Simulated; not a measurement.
# Timings for La2Hf6O15: PBE, r²SCAN and more

The system is a periodic cell of composition La2Hf6O15. A relaxation of cell and atoms at the r²SCAN level (23 atoms, 2×4×4 k mesh) needed 4.0 min, on 8 threads of an Intel Xeon Platinum 8488C (Sapphire Rapids).

Starting cell: 23 atoms, space group P2, edges of 10.064, 5.032 and 5.172 Å, angles of 90°, 11.39 Å³ per atom. Relaxations of cell and atoms, computed with an electronic-structure code. Settings: a 2×4×4 k mesh; no spin polarisation.
- PBE (plane waves to 420 eV with PAW (an earlier set)): 1.9 min on 10 threads of an Intel Xeon at 2.3 GHz; relaxed volume 12.87 Å³/atom, gap 3.51 eV
- PBEsol (plane waves to 420 eV with PAW (an earlier set)): 3.0 min on 10 threads of an Intel Xeon at 2.3 GHz; relaxed volume 12.30 Å³/atom, gap 3.57 eV
- r²SCAN (plane waves to 500 eV with PAW (an earlier set)): 4.0 min on 8 threads of an Intel Xeon Platinum 8488C (Sapphire Rapids); relaxed volume 12.52 Å³/atom, gap 4.06 eV

No ratio to PBE is drawn for r²SCAN, since the runs differ in hardware and settings.

The r²SCAN run was launched with `dft run input.yaml --threads 8 --pin off --max-ram 24576MiB --backend cpu --events-out ev --progress --plain --runs-dir out`.

Times are wall-clock times, each measured once on a host shared with other jobs, which makes it rough. The times of the program are those of a development build of December 2026. Gaps are read on the k mesh, which can miss the band edges. The results hold for the settings shown, and need not be converged.
